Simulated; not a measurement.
# How long does r²SCAN take for C4H8BFO?

C4H8BFO (SMILES BC1(F)CCOC1) has 15 atoms, and is taken here as neutral and with spin multiplicity 1. A run at the r²SCAN-D4/def2-SVP level (138 basis functions) needed 6.0 s, on 2 threads of an AMD EPYC (Zen 3). Every run below took under ten seconds.

Neighbour distances include: C–F 1.40 Å, C–O 1.40 to 1.41 Å, C–C 1.53 to 1.57 Å, B–C 1.57 Å. Single points, run with an electronic-structure code. Hardware for each run: 2 threads of an AMD EPYC (Zen 3).
- r²SCAN-D4 (def2-SVP, 138 functions; no search from other starts): 6.0 s; energy −356.64261 hartree, HOMO–LUMO gap 4.19 eV
- HF (STO-3G, 43 functions): 0.63 s; energy −350.53582 hartree

No cost ratio is given, since the runs differ in settings.

The r²SCAN-D4/def2-SVP run was launched with `dft run input.yaml --threads 2 --pin off --max-ram 5220MiB --events-out events.jsonl --progress --plain --runs-dir runs`.

Times are wall-clock times, each measured once on a shared host, where other jobs can slow it. The program was a development build of December 2026, and later builds may differ in speed. Unless noted, its times include a search for a lower state from other starts. Results belong to these settings; their convergence is not shown here.
